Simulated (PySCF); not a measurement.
# C8H12 at 2 levels of theory: results, times and hardware

C8H12 (SMILES CCC1=CCC=CC1) has 20 atoms, and is taken here as neutral and with spin multiplicity 1. An NMR calculation at the HSE06/pcSseg-1 level (196 basis functions) finished in 58 s in PySCF, on 1 thread of an Intel Xeon 6975P-C (Granite Rapids).

Neighbour distances: C–C 1.32 to 1.53 Å, C–H 1.08 to 1.10 Å. NMR calculations, run with PySCF 2.14.0 (with in-house routines). Settings: pcSseg-1 (196 functions); density fitting. Each one ran with 1 thread of an Intel Xeon 6975P-C (Granite Rapids).
- HSE06: 58 s; mean C shielding 104.5 ppm, mean H shielding 28.68 ppm, HOMO–LUMO gap 6.40 eV
- PBE0 (also field gradients): 22 s; mean C shielding 105.4 ppm, mean H shielding 28.68 ppm, HOMO–LUMO gap 7.17 eV

No ratio is drawn from the two times, since the runs differ in settings.

Each time is the wall time of a single run on a host shared with other jobs, which makes it rough. Results belong to these settings; their convergence is not shown here.
